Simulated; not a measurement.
# SnGeSiH2O at 4 levels of theory: results, times and hardware

SnGeSiH2O (SMILES [O]1[SiH]2[GeH]=[Sn]12) has 6 atoms, and is taken here as neutral and with spin multiplicity 1. A run at the CCSD(T)/def2-SVP level (100 basis functions) needed 41 s, on 1 thread of an Arm Neoverse N1. Every run below took under a minute.

Neighbour distances include: Sn–Ge 2.70 Å, Sn–Si 2.77 Å, Sn–O 2.14 Å, Ge–Si 2.29 Å. Single points, computed with an electronic-structure code. Settings: core potential. Each one ran with 1 thread of an Arm Neoverse N1.

| Method | Basis | Energy (hartree) | Correlation energy (hartree) | HOMO–LUMO gap (eV) | Dipole (D) | Wall time | Notes |
| --- | --- | --- | --- | --- | --- | --- | --- |
| PBE0 | def2-TZVPD (211 functions) | −2656.85207 | – | 3.25 | 1.45 | 39 s | also forces |
| MP2 | def2-TZVPP (199 functions) | −2654.64953 | −0.91109 | – | – | 36 s | 19 frozen orbitals |
| CCSD(T) | def2-SVP (100 functions) | −2653.90235 | −0.64188 | – | – | 41 s | 19 frozen orbitals |

No ratio to PBE0/def2-TZVPD is drawn for MP2/def2-TZVPP or CCSD(T)/def2-SVP, since the runs differ in settings.

Another geometry was used too. Neighbour distances include: Sn–Ge 2.68 Å, Sn–Si 2.98 Å, Sn–O 2.31 Å, Ge–Si 2.45 Å. Single point, run with an electronic-structure code. Settings: def2-SVP (100 functions); no search from other starts; core potential. r²SCAN-D4 took 7.5 s on 1 thread of an Arm Neoverse N1. Result: energy −2656.83457 hartree, HOMO–LUMO gap 1.43 eV.

The CCSD(T)/def2-SVP run was launched with `dft run input.yaml --threads 1 --pin off --max-ram 2610MiB --events-out events.jsonl --progress --plain --runs-dir runs`.

Times are wall-clock times, each measured once on a shared host, where other jobs can slow it. The program was a development build of December 2026, and later builds may differ in speed. Unless noted, its times include a search for a lower state from other starts. The results hold for the settings shown, and need not be converged.
